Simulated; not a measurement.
# How long does HSE06 take for Rh2O3?

The system is a crystal of composition Rh2O3. A run at the HSE06 level (10 atoms, 4×4×4 k mesh) needed 43 s, on one NVIDIA H100 GPU and 2 threads of an AMD EPYC 7R13 (Zen 3). Every run below took under five minutes.

Cell: 10 atoms, space group R-3c, edges of 5.496 Å, angles of 55.7°, 10.58 Å³ per atom. Single points with forces, stress and bands on a path, run with an electronic-structure code. Settings: no spin polarisation.
- PBE (plane waves to 420 eV with PAW; 6×6×6 mesh; also fields on a grid): 8.7 s on 2 threads of an AMD EPYC 7R13 (Zen 3); gap 0.61 eV, pressure 6.1 GPa, largest force 0.229 eV/Å
- r²SCAN (plane waves to 500 eV with PAW; 6×6×6 mesh): 9.9 s on 2 threads of an AMD EPYC 7R13 (Zen 3); gap 0.98 eV, pressure 0.0 GPa, largest force 0.001 eV/Å
- HSE06 (plane waves to 420 eV with PAW; 4×4×4 mesh; also fields on a grid): 43 s on one NVIDIA H100 GPU and 2 threads of an AMD EPYC 7R13 (Zen 3); gap 2.53 eV, pressure −4.8 GPa, largest force 0.526 eV/Å
- PBE0 (plane waves to 420 eV with PAW; 4×4×4 mesh): 95 s on one NVIDIA H100 GPU and 2 threads of an AMD EPYC 7R13 (Zen 3); gap 3.31 eV, pressure −4.6 GPa, largest force 0.526 eV/Å

No ratio to PBE is drawn for r²SCAN, HSE06 or PBE0, since the runs differ in hardware or settings.

Starting cell: 10 atoms, space group R-3c, edges of 5.500 Å, angles of 55.8°, 10.60 Å³ per atom. Relaxations of the atoms, run with an electronic-structure code. Further output: populations and field gradients. Settings: a 6×6×6 k mesh; no spin polarisation. Each one ran with 1 thread of an Arm Neoverse V2.
- PBE (plane waves to 420 eV with PAW): 24 s; gap 0.61 eV
- r²SCAN (plane waves to 500 eV with PAW; also fields on a grid): 73 s; gap 0.97 eV

No cost ratio is given, since the runs differ in settings.

The r²SCAN (relaxation) run was launched with `dft run input.yaml --threads 1 --pin off --max-ram 3072MiB --backend cpu --events-out ev --progress --plain --runs-dir out`.

Times are wall-clock times, each measured once on a shared host, where other jobs can slow it. Other jobs may have used the GPU too. The times of the program are those of a development build of December 2026. Gaps are read on the k mesh, which can miss the band edges. Results belong to these settings; their convergence is not shown here.
